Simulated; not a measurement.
# LiIn2 at 2 levels of theory: results, times and hardware

The system is a crystal of composition LiIn2. A relaxation of cell and atoms at the r²SCAN level (12 atoms, 6×6×6 k mesh) needed 3.6 min, on 1 thread of a virtual AMD Turin (Zen 5).

Starting cell: 12 atoms, space group Fd-3m, edges of 7.421 Å, angles of 60°, 24.08 Å³ per atom. Relaxations of cell and atoms, run with an electronic-structure code. Settings: a 6×6×6 k mesh; no spin polarisation.
- PBE (plane waves to 420 eV with PAW): 50 s on 1 thread of an Intel Xeon 6975P-C (Granite Rapids); relaxed volume 24.63 Å³/atom, no gap
- r²SCAN (plane waves to 500 eV with PAW; also fields on a grid): 3.6 min on 1 thread of a virtual AMD Turin (Zen 5); relaxed volume 24.02 Å³/atom, no gap

No ratio is drawn from the two times, since the runs differ in hardware and settings.

The r²SCAN run was launched with `dft run input.yaml --threads 1 --pin off --max-ram 3072MiB --backend cpu --events-out ev --progress --plain --runs-dir out`.

Times are wall-clock times, each measured once on a host shared with other jobs, which makes it rough. The times of the program are those of a development build of December 2026. The results hold for the settings shown, and need not be converged.
